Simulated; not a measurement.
# The cost of calculations on KSe3

The system is a crystal of composition KSe3. A relaxation of cell and atoms at the r²SCAN level (4 atoms, 4×4×4 k mesh) finished in 38 s, on 1 thread of an Arm Neoverse V2. Every run below took under a minute.

Starting cell: 4 atoms, space group Pm-3m, edges of 4.977 Å, angles of 90°, 30.83 Å³ per atom. Relaxations of cell and atoms, run with an electronic-structure code. Settings: a 4×4×4 k mesh; no spin polarisation. Each one ran with 1 thread of an Arm Neoverse V2.

| Method | Basis | Relaxed volume (Å³/atom) | Gap (eV) | Wall time |
| --- | --- | --- | --- | --- |
| PBE | PAW, 420 eV | 24.03 | none | 13 s |
| r²SCAN | PAW, 500 eV | 23.66 | none | 38 s |

No ratio is drawn from the two times, since the runs differ in settings.

The r²SCAN run was launched with `dft run input.yaml --threads 1 --pin off --max-ram 3072MiB --backend cpu --events-out ev --progress --plain --runs-dir out`.

Each time is the wall time of a single run on a host shared with other jobs, which makes it rough. The times of the program are those of a development build of December 2026. The results hold for the settings shown, and need not be converged.
